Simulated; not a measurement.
# The cost of calculations on Al4As4H14

Al4As4H14 has 22 atoms, and is taken here as neutral and with spin multiplicity 3, which need not be its ground state. A run at the PBE0-D4/def2-TZVP level (424 basis functions) took 12 s, on one NVIDIA H100 GPU and 2 threads of an AMD EPYC 7R13 (Zen 3). Every run below took under a minute.

Neighbour distances: Al–As 2.49 to 2.58 Å, As–H 1.51 Å, Al–H 1.59 Å. Single points, computed with an electronic-structure code. Settings: def2-TZVP (424 functions); unrestricted; no search from other starts; density fitting. Each run used one NVIDIA H100 GPU and 2 threads of an AMD EPYC 7R13 (Zen 3).

| Method | Energy (hartree) | Wall time | Notes |
| --- | --- | --- | --- |
| PBE-D4 | −9919.73997 | 7.5 s | started from an earlier run |
| PBE0-D4 | −9920.09406 | 12 s |  |

No ratio is drawn from the two times, since the runs differ in settings.

The PBE0-D4 run was launched with `dft run in.yaml --threads 2 --pin off --events-out ev --progress --plain --max-ram 32768MiB --backend cuda --devices 0, --max-vram 18GiB`.

Times are wall-clock times, each measured once on a host shared with other jobs, which makes it rough. Other jobs may have used the GPU too. The program was a development build of December 2026, and later builds may differ in speed. Results belong to these settings; their convergence is not shown here.
